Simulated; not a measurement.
The cost of calculations on C3HCaF

C3HCaF (SMILES F[CH][C]1[C][Ca]1) has 6 atoms, and is taken here as neutral and with spin multiplicity 3, which need not be its ground state. A run at the r²SCAN-D4/def2-SVP level (85 basis functions) needed 2.8 s, on 1 thread of an Intel Xeon 6975P-C (Granite Rapids). Every run below took under ten seconds.

Neighbour distances: Ca–C 2.36 to 2.61 Å, C–F 1.41 Å, C–C 1.25 to 1.35 Å, C–H 1.08 Å. Single points, run with an electronic-structure code. Settings: unrestricted. Each run used 1 thread of an Intel Xeon 6975P-C (Granite Rapids).

Method     Basis                    Energy (hartree)  Wall time  Notes
r²SCAN-D4  def2-SVP (85 functions)  −891.81435        2.8 s      no search from other starts
HF         STO-3G (34 functions)    −880.65026        0.38 s

No cost ratio is given, since the runs differ in settings. ⟨S²⟩ of the unrestricted determinant reaches 2.29, against 2.00 for a pure spin state.

The r²SCAN-D4/def2-SVP run was launched with:
    dft run input.yaml --threads 1 --pin off --max-ram 2610MiB --events-out events.jsonl --progress --plain --runs-dir runs

Each time is the wall time of a single run on a shared host, where other jobs can slow it. The program was a development build of December 2026, and later builds may differ in speed. Unless noted, its times include a search for a lower state from other starts. The results hold for the settings shown, and need not be converged.
